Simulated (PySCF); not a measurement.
# The cost of calculations on C3H9Hf

C3H9Hf has 13 atoms, and is taken here with a charge of +1 and with spin multiplicity 1. A run at the CAM-B3LYP level (119 basis functions) took 8.2 s in PySCF, on 2 threads of an Arm Neoverse V2, building on an earlier run. Every run below took under a minute.

Neighbour distances: Hf–C 2.14 Å, C–H 1.10 to 1.11 Å. Single points with forces, computed with PySCF 2.14.0. Settings: Hf def2-SVP with ECP60, C def2-SVP, H def2-SVP (119 functions); density fitting; started from an earlier run. Each run used 2 threads of an Arm Neoverse V2.
- M06-L: 12 s; energy −167.38995 hartree, HOMO–LUMO gap 4.42 eV
- CAM-B3LYP: 8.2 s; energy −167.23989 hartree, HOMO–LUMO gap 7.77 eV

No ratio is drawn from the two times, because of a start from an earlier run.

The CAM-B3LYP run was launched with `OMP_NUM_THREADS=2 python run.py`.

Each time is the wall time of a single run on a host shared with other jobs, which makes it rough. The results hold for the settings shown, and need not be converged.
